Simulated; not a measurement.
# How long does r²SCAN take for C6H12Si?

C6H12Si (SMILES C=C1CCC1C[SiH3]) has 19 atoms, and is taken here as neutral and with spin multiplicity 1. A run at the r²SCAN-D4/def2-SVP level (162 basis functions) needed 2.8 s, on 4 threads of an Arm Neoverse V1. Every run below took under ten seconds.

Neighbour distances: Si–C 1.90 Å, C–C 1.32 to 1.55 Å, Si–H 1.46 to 1.47 Å, C–H 1.08 to 1.09 Å. Single points, run with an electronic-structure code. Each run used 4 threads of an Arm Neoverse V1.
- r²SCAN-D4 (def2-SVP, 162 functions; no search from other starts): 2.8 s; energy −524.85709 hartree
- HF (STO-3G, 51 functions): 0.24 s; energy −516.99176 hartree

No cost ratio is given, since the runs differ in settings.

The r²SCAN-D4/def2-SVP run was launched with `dft run input.yaml --threads 4 --pin off --max-ram 7830MiB --events-out events.jsonl --progress --plain --runs-dir runs`.

Each time is the wall time of a single run on a shared host, where other jobs can slow it. The program was a development build of December 2026, and later builds may differ in speed. Unless noted, its times include a search for a lower state from other starts. Results belong to these settings; their convergence is not shown here.
